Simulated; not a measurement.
# The cost of calculations on Pb6Te5

Pb6Te5 has 11 atoms, and is taken here as neutral and with spin multiplicity 1. A run at the PBE0-D4/def2-SVP level (286 basis functions) finished in 40 s, on 4 threads of an Intel Xeon at 2.7 GHz, building on an earlier run. Every run below took under a minute.

Neighbour distances: Pb–Pb 3.10 to 3.36 Å, Pb–Te 2.96 to 3.33 Å. Single points, computed with an electronic-structure code. Settings: def2-SVP (286 functions); no search from other starts; core potential; started from an earlier run. Each run used 4 threads of an Intel Xeon at 2.7 GHz.

| Method | Energy (hartree) | HOMO–LUMO gap (eV) | Dipole (D) | Wall time | Notes |
| --- | --- | --- | --- | --- | --- |
| PBE-D4 | −2498.13503 | 1.07 | – | 14 s |  |
| r²SCAN-D4 | −2498.99373 | 1.28 | 2.70 | 35 s | also forces |
| PBE0-D4 | −2498.01902 | 2.26 | – | 40 s |  |

No ratio to PBE-D4 is drawn for r²SCAN-D4 or PBE0-D4, because of different settings or a start from an earlier run.

The PBE0-D4 run was launched with `dft run in.yaml --threads 4 --pin off --events-out ev --progress --plain --max-ram 6963MiB`.

Times are wall-clock times, each measured once on a shared host, where other jobs can slow it. The program was a development build of December 2026, and later builds may differ in speed. The results hold for the settings shown, and need not be converged.
